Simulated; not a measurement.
# How long does CCSD(T) take for C6H4N2O2?

C6H4N2O2 (SMILES O=Cc1cnc(C=O)nc1) has 14 atoms, and is taken here as neutral and with spin multiplicity 1. A run at the CCSD(T)/def2-SVP level (160 basis functions) took 3.5 min, on 2 threads of an Intel Xeon at 2.5 GHz (Skylake/Cascade Lake). Every run below took under five minutes.

Neighbour distances: C–O 1.20 Å, C–N 1.32 to 1.34 Å, C–C 1.40 to 1.51 Å, C–H 1.10 to 1.12 Å. Single points, computed with an electronic-structure code. Each run used 2 threads of an Intel Xeon at 2.5 GHz (Skylake/Cascade Lake).
- MP2 (def2-TZVPP, 366 functions; 10 frozen orbitals): 75 s; energy −490.07802 hartree, correlation energy −1.75482 hartree
- CCSD(T) (def2-SVP, 160 functions; 10 frozen orbitals): 3.5 min; energy −489.28437 hartree, correlation energy −1.52332 hartree

No ratio is drawn from the two times, since the runs differ in settings.

Another geometry was used too. Neighbour distances: C–O 1.20 Å, C–N 1.32 to 1.33 Å, C–C 1.40 to 1.49 Å, C–H 1.08 to 1.11 Å. Single point, run with an electronic-structure code. Settings: def2-SVP (160 functions); no search from other starts. r²SCAN-D4 took 8.4 s on 2 threads of an Intel Xeon at 2.5 GHz (Skylake/Cascade Lake). Result: energy −490.33292 hartree, HOMO–LUMO gap 2.44 eV.

The CCSD(T)/def2-SVP run was launched with `dft run input.yaml --threads 2 --pin off --max-ram 5220MiB --events-out events.jsonl --progress --plain --runs-dir runs`.

Each time is the wall time of a single run on a shared host, where other jobs can slow it. The program was a development build of December 2026, and later builds may differ in speed. Unless noted, its times include a search for a lower state from other starts. Results belong to these settings; their convergence is not shown here.
